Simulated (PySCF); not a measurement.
# CH3CeO at 4 levels of theory: results, times and hardware

CH3CeO has 6 atoms, and is taken here as neutral and with spin multiplicity 1. A run at the PBE0 level (76 basis functions) took 2.9 s in PySCF, on 2 threads of an Arm Neoverse V1, building on an earlier run.

Neighbour distances: Ce–O 1.92 Å, Ce–C 2.51 Å, C–H 1.11 to 1.12 Å. Single points with forces, run with PySCF 2.14.0. Settings: Ce lcecp-1-SVP with ECP47, O def2-SVP, C def2-SVP, H def2-SVP (76 functions); density fitting; one f electron in the core, outside the multiplicity; started from an earlier run. Each run used 2 threads of an Arm Neoverse V1.
- revPBE: 3.2 s; energy −147.30619 hartree, HOMO–LUMO gap 2.15 eV, dipole 6.59 D
- r²SCAN: 4.6 s; energy −147.23913 hartree, HOMO–LUMO gap 2.72 eV, dipole 7.07 D
- CAM-B3LYP: 3.7 s; energy −147.19381 hartree, HOMO–LUMO gap 5.61 eV, dipole 7.70 D
- PBE0: 2.9 s; energy −147.15155 hartree, HOMO–LUMO gap 3.82 eV, dipole 7.32 D

No ratio to revPBE is drawn for r²SCAN, CAM-B3LYP or PBE0, because of a start from an earlier run.

The PBE0 run was launched with `OMP_NUM_THREADS=2 python run.py`.

Times are wall-clock times, each measured once on a host shared with other jobs, which makes it rough. The results hold for the settings shown, and need not be converged.
